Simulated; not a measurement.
What HF and r²SCAN cost for NSO2

NSO2 (SMILES [O-][S+]1N=[O+]1) has 4 atoms, and is taken here with a charge of +1 and with spin multiplicity 1. A run at the r²SCAN-D4/def2-SVP level (60 basis functions) needed 2.4 s, on 1 thread of an Intel Xeon at 2.5 GHz (Skylake/Cascade Lake).

Neighbour distances: S–O 1.39 to 1.96 Å, N–S 1.85 Å, N–O 1.19 Å. Single points, computed with an electronic-structure code. Each one ran with 1 thread of an Intel Xeon at 2.5 GHz (Skylake/Cascade Lake).

Method     Basis                    Energy (hartree)  Wall time  Notes
r²SCAN-D4  def2-SVP (60 functions)  −602.44986        2.4 s      no search from other starts
HF         STO-3G (24 functions)    −594.07115        0.89 s

No cost ratio is given, since the runs differ in settings.

The r²SCAN-D4/def2-SVP run was launched with:
    dft run input.yaml --threads 1 --pin off --max-ram 2610MiB --events-out events.jsonl --progress --plain --runs-dir runs

Times are wall-clock times, each measured once on a host shared with other jobs, which makes it rough. The times of the program are those of a development build of December 2026. Unless noted, its times include a search for a lower state from other starts. The results hold for the settings shown, and need not be converged.
